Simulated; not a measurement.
How long does CCSD(T) take for SiN2Se?

SiN2Se (SMILES [N-]=[N+]=[Si]=[Se]) has 4 atoms, and is taken here as neutral and with spin multiplicity 3, which need not be its ground state. A run at the CCSD(T)/def2-TZVPP level (152 basis functions) took 3.6 min, on 1 thread of an Intel Xeon Platinum 8488C (Sapphire Rapids). Every run below took under five minutes.

Neighbour distances: Si–Se 2.20 Å, Si–N 1.78 Å, N–N 1.13 Å. Single points, computed with an electronic-structure code. Settings: unrestricted. Each run used 1 thread of an Intel Xeon Platinum 8488C (Sapphire Rapids).

Method   Basis                       Energy (hartree)  Correlation energy (hartree)  Dipole (D)  Wall time  Notes
PBE0     def2-TZVPD (174 functions)  −2800.03024       –                             0.86        20 s       also forces
CCSD(T)  def2-TZVPP (152 functions)  −2798.46233       −0.76464                      –           3.6 min    16 frozen orbitals

No ratio is drawn from the two times, since the runs differ in settings. ⟨S²⟩ of the unrestricted determinant reaches 2.16, against 2.00 for a pure spin state.

The CCSD(T)/def2-TZVPP run was launched with:
    dft run input.yaml --threads 1 --pin off --max-ram 2610MiB --events-out events.jsonl --progress --plain --runs-dir runs

Times are wall-clock times, each measured once on a shared host, where other jobs can slow it. The program was a development build of December 2026, and later builds may differ in speed. Unless noted, its times include a search for a lower state from other starts. The results hold for the settings shown, and need not be converged.
